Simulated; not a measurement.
# The cost of calculations on C3H2FMg

C3H2FMg (SMILES [CH+]=C=[CH][Mg][F]) has 7 atoms, and is taken here with a charge of +1 and with spin multiplicity 1. A run at the r²SCAN-D4/def2-SVP level (84 basis functions) finished in 1.9 s, on 1 thread of an Arm Neoverse V2. Every run below took under ten seconds.

Neighbour distances: Mg–F 1.70 Å, Mg–C 2.17 Å, C–C 1.24 to 1.32 Å, C–H 1.07 to 1.09 Å. Single points, run with an electronic-structure code. Hardware for each run: 1 thread of an Arm Neoverse V2.
- r²SCAN-D4 (def2-SVP, 84 functions; no search from other starts): 1.9 s; energy −414.70357 hartree
- HF (STO-3G, 31 functions): 0.16 s; energy −408.23878 hartree

No cost ratio is given, since the runs differ in settings.

The r²SCAN-D4/def2-SVP run was launched with `dft run input.yaml --threads 1 --pin off --max-ram 2610MiB --events-out events.jsonl --progress --plain --runs-dir runs`.

Times are wall-clock times, each measured once on a host shared with other jobs, which makes it rough. The program was a development build of December 2026, and later builds may differ in speed. Unless noted, its times include a search for a lower state from other starts. Results belong to these settings; their convergence is not shown here.
